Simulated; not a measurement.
# Ti2Se3 at 2 levels of theory: results, times and hardware

The system is a crystal of composition Ti2Se3. A run at the r²SCAN level (10 atoms, 6×6×6 k mesh) took 66 s, on 1 thread of an Intel Xeon at 2.7 GHz.

Starting cell: 10 atoms, space group R-3c, edges of 6.989 Å, angles of 55.3°, 21.52 Å³ per atom. Relaxation of cell and atoms, computed with an electronic-structure code. Further output: populations. Settings: plane waves to 420 eV with PAW; a 2×2×2 k mesh; spin-polarised. PBE took 1.7 min on 1 thread of an Intel Xeon at 2.7 GHz. Result: relaxed volume 20.83 Å³/atom, no gap.

Another cell: 10 atoms, space group R-3c, edges of 6.967 Å, angles of 54.3°, 20.76 Å³ per atom. Single point with forces and stress, computed with an electronic-structure code. Settings: plane waves to 500 eV with PAW; a 6×6×6 k mesh; no spin polarisation. r²SCAN took 66 s on 1 thread of an Intel Xeon at 2.7 GHz. Result: no gap, pressure −0.9 GPa, largest force 0.166 eV/Å.

The r²SCAN run was launched with `dft run input.yaml --threads 1 --pin off --max-ram 2560MiB --backend cpu --events-out ev --progress --plain --runs-dir out`.

Times are wall-clock times, each measured once on a host shared with other jobs, which makes it rough. The times of the program are those of a development build of December 2026. The 2×2×2 mesh is coarse, and a denser one would cost more. Some runs may not have reached the lowest state. Results belong to these settings; their convergence is not shown here.
